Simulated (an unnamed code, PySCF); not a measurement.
# Timings for C7H7NO: OPBE, CCSD(T) and more

C7H7NO (SMILES N#CC1CC=CC(=O)C1) has 16 atoms, and is taken here as neutral and with spin multiplicity 1. A run at the CCSD(T)/def2-SVP level (161 basis functions) needed 69 s in the unnamed code, on 4 threads of an Arm Neoverse V1.

Neighbour distances: C–O 1.21 Å, C–N 1.14 Å, C–C 1.33 to 1.53 Å, C–H 1.08 to 1.10 Å. NMR calculations with field gradients, computed with PySCF 2.14.0 (with in-house routines). Settings: pcSseg-1 (188 functions); density fitting. Each run used 1 thread of an Intel Xeon Platinum 8488C (Sapphire Rapids).
- OPBE (continuum solvent, cyclohexane; also a triplet excitation): mean C shielding 88.7 ppm, mean H shielding 27.69 ppm, HOMO–LUMO gap 3.14 eV
- B97-2: mean C shielding 85.2 ppm, mean H shielding 28.02 ppm, HOMO–LUMO gap 5.29 eV
- PBE0 (also fields on a grid): mean C shielding 84.0 ppm, mean H shielding 27.90 ppm, HOMO–LUMO gap 5.64 eV

No ratio to OPBE is drawn for B97-2 or PBE0, since the runs differ in settings.

Another geometry was used too. Neighbour distances: C–O 1.21 Å, C–N 1.16 Å, C–C 1.35 to 1.54 Å, C–H 1.09 to 1.11 Å. Single points, run with the unnamed code. Each run used 4 threads of an Arm Neoverse V1.
- MP2 (def2-TZVPP, 377 functions; 9 frozen orbitals): 15 s; energy −400.12191 hartree, correlation energy −1.52461 hartree
- CCSD(T) (def2-SVP, 161 functions; 9 frozen orbitals): 69 s; energy −399.50262 hartree, correlation energy −1.35693 hartree

No ratio is drawn from the two times, since the runs differ in settings.

Neighbour distances: C–O 1.21 Å, C–N 1.14 Å, C–C 1.33 to 1.53 Å, C–H 1.08 to 1.10 Å. Single point, run with the unnamed code. Settings: def2-SVP (161 functions); no search from other starts. r²SCAN-D4 took 2.4 s on 4 threads of an Arm Neoverse V1. Result: energy −400.37709 hartree.

The CCSD(T)/def2-SVP run was launched with `dft run input.yaml --threads 4 --pin off --max-ram 7830MiB --events-out events.jsonl --progress --plain --runs-dir runs`.

Each time is the wall time of a single run on a host shared with other jobs, which makes it rough. The times of the unnamed code are those of a development build of December 2026. Unless noted, its times include a search for a lower state from other starts. Results belong to these settings; their convergence is not shown here.
